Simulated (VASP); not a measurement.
# The cost of calculations on VO2

The system is a slab of composition VO2. A run at the r²SCAN level (3 atoms, 18×18×1 k mesh) took 40 min in VASP, with 1 MPI rank on an Intel Xeon.

Cell: 3 atoms, edges of 2.730, 2.730 and 32.000 Å, angles of 90°, 90° and 120°. Single points with forces, stress and populations, run with VASP 6.6.1. Settings: an 18×18×1 k mesh; spin-polarised. Hardware for each run: 1 MPI rank on an Intel Xeon.

| Method | Basis | Gap (eV) | Largest force (eV/Å) | Net moment (μB) | Wall time | Notes |
| --- | --- | --- | --- | --- | --- | --- |
| PBE-D3(BJ) | PAW (O, V_sv), 520 eV | none | 0.076 | 0.65 | 8.7 min |  |
| r²SCAN | PAW (O, V_sv), 580 eV | none | 0.129 | 0.85 | 40 min | also fields on a grid |

No ratio is drawn from the two times, since the runs differ in settings. The time of r²SCAN includes a first step with PBE, which took 13 min.

Each step of the r²SCAN run was launched with `mpirun -np 1 vasp_std > vasp.out`.

Times are wall-clock times, each measured once on a host shared with other jobs, which makes it rough. The results hold for the settings shown, and need not be converged.
